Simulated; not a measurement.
# The cost of calculations on Si95C96

The system is a supercell of composition Si95C96 with a charge of +1 per cell. A run at the HSE06 level (191 atoms, 1×1×1 shifted k mesh) took 3.0 min, on one NVIDIA GB200 GPU and 8 threads of an Arm Neoverse V2.

Cell: 191 atoms, edges of 12.312, 15.994 and 10.076 Å, angles of 90°, 10.39 Å³ per atom. Single point with forces, populations and analysis of states, computed with an electronic-structure code. Settings: plane waves to 420 eV with PAW; a 1×1×1 shifted k mesh; spin-polarised; symmetry off. HSE06 took 3.0 min on one NVIDIA GB200 GPU and 8 threads of an Arm Neoverse V2. Result: largest force 0.328 eV/Å.

At one k point in this cell, the results of HSE06 may be off.

Starting cell: 191 atoms, edges of 12.312, 15.994 and 10.076 Å, angles of 90°, 10.39 Å³ per atom. Its atoms' positions may differ from those above. Relaxation of the atoms, run with an electronic-structure code. Further output: populations. Settings: plane waves to 420 eV with PAW; a 1×1×1 shifted k mesh; spin-polarised; symmetry off. PBEsol took 15 s on one NVIDIA GB200 GPU and 8 threads of an Arm Neoverse V2. Result: gap 0.16 eV, net moment 1.00 μB.

The HSE06 run was launched with `dft run in.yaml --threads 8 --pin off --max-ram 118750MiB --runs-dir r --events-out ev --progress --plain --backend cuda --devices 0, --max-vram 170GiB`.

Times are wall-clock times, each measured once on a host shared with other jobs, which makes it rough. Other jobs may have used the GPU too. The times of the program are those of a development build of December 2026. With spin, its times can include a search for a lower state. Gaps lie between the cell's highest filled and lowest empty level on the k mesh. Some runs may not have reached the lowest state. The results hold for the settings shown, and need not be converged.
